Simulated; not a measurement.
BClF3: results and run times by method

BClF3 has 5 atoms, and is taken here with a charge of −1 and with spin multiplicity 1. A run at the CCSD(T)/def2-TZVPPD level (208 basis functions) needed 12 s, on 4 threads of an Intel Xeon 6975P-C (Granite Rapids). Every run below took under a minute.

Neighbour distances: B–Cl 1.95 Å, B–F 1.38 Å. Single points, run with an electronic-structure code. Hardware for each run: 4 threads of an Intel Xeon 6975P-C (Granite Rapids).

Method     Basis                        Energy (hartree)  Correlation energy (hartree)  HOMO–LUMO gap (eV)  Wall time  Notes
BLYP-D4    def2-TZVPPD (208 functions)  −785.01937        –                             –                   0.80 s
PBE-D4     def2-TZVPPD (208 functions)  −784.53876        –                             –                   0.70 s
B97M-V     def2-TZVPPD (208 functions)  −784.82911        –                             –                   2.0 s
r²SCAN-D4  def2-TZVPPD (208 functions)  −784.88173        –                             –                   1.4 s
HF         STO-3G (29 functions)        −773.20841        –                             –                   0.10 s
B3LYP-D4   def2-TZVPPD (208 functions)  −785.07296        –                             –                   1.2 s
PBE0-D4    def2-TZVPPD (208 functions)  −784.57876        –                             7.25                1.1 s
ωB97M-V    def2-TZVPPD (208 functions)  −784.95153        –                             –                   2.6 s
B2PLYP     def2-TZVPPD (208 functions)  −784.74409        –                             –                   2.1 s      9 frozen orbitals
MP2        def2-QZVPPD (340 functions)  −784.12933        −1.15653                      –                   6.5 s      9 frozen orbitals
CCSD(T)    def2-TZVPPD (208 functions)  −784.05846        −1.11089                      –                   12 s       9 frozen orbitals

On like hardware and at like settings, ωB97M-V/def2-TZVPPD took about 1.3 times as long as B97M-V/def2-TZVPPD, B2PLYP/def2-TZVPPD about 1.1 times and CCSD(T)/def2-TZVPPD about 5.8 times. No ratio to B97M-V/def2-TZVPPD is drawn for MP2/def2-QZVPPD, since the runs differ in settings.

The CCSD(T)/def2-TZVPPD run was launched with:
    dft run in.yaml --threads 4 --pin off --events-out ev --progress --plain --max-ram 9574MiB

Times are wall-clock times, each measured once on a host shared with other jobs, which makes it rough. The program was a development build of December 2026, and later builds may differ in speed. Unless noted, its times include a search for a lower state from other starts. The results hold for the settings shown, and need not be converged.
